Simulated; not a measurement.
# Timings for C2H10GeSn: r²SCAN and PBE0

C2H10GeSn (SMILES [CH3][GeH]([CH3])[SnH3]) has 14 atoms, and is taken here as neutral and with spin multiplicity 3, which need not be its ground state. A run at the PBE0/def2-SVPD level (190 basis functions) needed 81 s, on 2 threads of an Intel Xeon at 2.5 GHz (Skylake/Cascade Lake).

Neighbour distances include: Sn–Ge 2.65 Å, Ge–C 1.99 Å, Sn–H 1.74 Å, Ge–H 1.56 Å. Single point, run with an electronic-structure code. Settings: def2-SVPD (190 functions); unrestricted; core potential. PBE0 took 81 s on 2 threads of an Intel Xeon at 2.5 GHz (Skylake/Cascade Lake). Result: energy −2372.64554 hartree.

Another geometry was used too. Neighbour distances include: Sn–Ge 2.59 Å, Ge–C 1.97 Å, Sn–H 1.67 Å, Ge–H 1.52 Å. Single point, computed with an electronic-structure code. Settings: def2-SVP (136 functions); unrestricted; no search from other starts; core potential. r²SCAN-D4 took 20 s on 2 threads of an Intel Xeon at 2.5 GHz (Skylake/Cascade Lake). Result: energy −2373.00171 hartree.

The PBE0/def2-SVPD run was launched with `dft run input.yaml --threads 2 --pin off --max-ram 4350MiB --events-out events.jsonl --progress --plain --runs-dir runs`.

Times are wall-clock times, each measured once on a host shared with other jobs, which makes it rough. The times of the program are those of a development build of December 2026. Unless noted, its times include a search for a lower state from other starts. Results belong to these settings; their convergence is not shown here.
